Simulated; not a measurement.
# The cost of calculations on CH4OSb

CH4OSb (SMILES [CH3][Sb-][OH]) has 7 atoms, and is taken here with a charge of −1 and with spin multiplicity 3, which need not be its ground state. A run at the PBE0/def2-TZVPD level (169 basis functions) took 8.4 s, on 2 threads of an Arm Neoverse V1. Every run below took under ten seconds.

Neighbour distances: Sb–O 2.13 Å, C–Sb 2.25 Å, O–H 0.96 Å, C–H 1.10 Å. Single point, run with an electronic-structure code. Settings: def2-TZVPD (169 functions); unrestricted; core potential. PBE0 took 8.4 s on 2 threads of an Arm Neoverse V1. Result: energy −355.89277 hartree.

Another geometry was used too. Neighbour distances: Sb–O 2.12 Å, C–Sb 2.19 Å, O–H 0.95 Å, C–H 1.09 Å. Single point, run with an electronic-structure code. Settings: def2-SVPD (107 functions); unrestricted; no search from other starts; core potential. r²SCAN-D4 took 3.9 s on 2 threads of an Arm Neoverse V1. Result: energy −355.90585 hartree.

The PBE0/def2-TZVPD run was launched with `dft run input.yaml --threads 2 --pin off --max-ram 4350MiB --events-out events.jsonl --progress --plain --runs-dir runs`.

Times are wall-clock times, each measured once on a host shared with other jobs, which makes it rough. The times of the program are those of a development build of December 2026. Unless noted, its times include a search for a lower state from other starts. The results hold for the settings shown, and need not be converged.
